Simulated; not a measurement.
# How long does CCSD(T) take for CH6FNSi3?

CH6FNSi3 (SMILES N#C[SiH2][SiH](F)[SiH3]) has 12 atoms, and is taken here as neutral and with spin multiplicity 1. A run at the CCSD(T)/def2-SVP level (126 basis functions) needed 11 s, on 2 threads of an Intel Xeon 6975P-C (Granite Rapids).

Neighbour distances include: Si–Si 2.35 to 2.36 Å, Si–F 1.64 Å, Si–C 1.86 Å, C–N 1.16 Å. Single points, run with an electronic-structure code. Hardware for each run: 2 threads of an Intel Xeon 6975P-C (Granite Rapids).
- MP2 (def2-TZVPP, 303 functions; 18 frozen orbitals): 13 s; energy −1063.16705 hartree, correlation energy −0.94880 hartree
- CCSD(T) (def2-SVP, 126 functions; 18 frozen orbitals): 11 s; energy −1062.50392 hartree, correlation energy −0.83926 hartree

No cost ratio is given, since the runs differ in settings.

Another geometry was used too. Neighbour distances include: Si–Si 2.32 Å, Si–F 1.63 Å, Si–C 1.87 Å, C–N 1.15 Å. Single point, computed with an electronic-structure code. Settings: def2-SVP (126 functions); no search from other starts. r²SCAN-D4 took 1.9 s on 2 threads of an Intel Xeon 6975P-C (Granite Rapids). Result: energy −1064.21087 hartree, HOMO–LUMO gap 5.52 eV.

The CCSD(T)/def2-SVP run was launched with `dft run input.yaml --threads 2 --pin off --max-ram 5220MiB --events-out events.jsonl --progress --plain --runs-dir runs`.

Times are wall-clock times, each measured once on a host shared with other jobs, which makes it rough. The times of the program are those of a development build of December 2026. Unless noted, its times include a search for a lower state from other starts. Results belong to these settings; their convergence is not shown here.
